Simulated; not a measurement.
# GaSi15C15 at 4 levels of theory: results, times and hardware

The system is a supercell of composition GaSi15C15 with a charge of +1 per cell. A run at the HSE06 level (31 atoms, 1×1×1 shifted k mesh) took 12 s, on 8 threads of an Intel Xeon Platinum 8488C (Sapphire Rapids), building on an earlier run. Every run below took under a minute.

Cell: 31 atoms, edges of 6.188, 6.188 and 10.129 Å, angles of 90°, 90° and 120°, 10.83 Å³ per atom. Single points with forces, run with an electronic-structure code. Settings: a 1×1×1 shifted k mesh; no spin polarisation. Each one ran with 8 threads of an Intel Xeon Platinum 8488C (Sapphire Rapids).

| Method | Basis | Gap (eV) | Largest force (eV/Å) | Wall time | Notes |
| --- | --- | --- | --- | --- | --- |
| LDA | PAW (an earlier set), 420 eV | 1.89 | 0.335 | 1.5 s |  |
| PBE | PAW (an earlier set), 550 eV | 1.94 | 0.021 | 1.8 s |  |
| r²SCAN | PAW (an earlier set), 500 eV | 2.20 | 0.185 | 2.7 s |  |
| HSE06 | PAW (an earlier set), 420 eV | – | 0.239 | 12 s | started from an earlier run; also populations and analysis of states |

No ratio to PBE is drawn for r²SCAN or HSE06, since the runs differ in settings. At one k point in this cell, the results of HSE06 may be off.

The HSE06 run was launched with `dft run input.yaml --threads 8 --pin off --max-ram 19783MiB --backend cpu --events-out ev --progress --plain --runs-dir out`.

Each time is the wall time of a single run on a shared host, where other jobs can slow it. The times of the program are those of a development build of December 2026. Gaps lie between the cell's highest filled and lowest empty level on the k mesh. The 1×1×1 mesh is coarse, and a denser one would cost more. Results belong to these settings; their convergence is not shown here.
